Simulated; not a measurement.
# How long does r²SCAN take for InSi2H3OF2?

InSi2H3OF2 has 9 atoms, and is taken here as neutral and with spin multiplicity 1. A run at the r²SCAN-D4/def2-SVP level (119 basis functions) needed 1.8 s, on 2 threads of an Intel Xeon Platinum 8375C (Ice Lake). Every run below took under ten seconds.

Neighbour distances include: In–O 2.04 Å, Si–Si 2.28 Å, Si–F 1.61 to 1.62 Å, Si–O 1.60 Å. Single points, computed with an electronic-structure code. Hardware for each run: 2 threads of an Intel Xeon Platinum 8375C (Ice Lake).
- r²SCAN-D4 (def2-SVP, 119 functions; no search from other starts; core potential): 1.8 s; energy −1045.51973 hartree, HOMO–LUMO gap 4.34 eV
- HF (STO-3G, 63 functions): 0.62 s; energy −6525.79687 hartree

No ratio is drawn from the two times, since the runs differ in settings.

The r²SCAN-D4/def2-SVP run was launched with `dft run input.yaml --threads 2 --pin off --max-ram 4350MiB --events-out events.jsonl --progress --plain --runs-dir runs`.

Each time is the wall time of a single run on a shared host, where other jobs can slow it. The times of the program are those of a development build of December 2026. Unless noted, its times include a search for a lower state from other starts. Results belong to these settings; their convergence is not shown here.
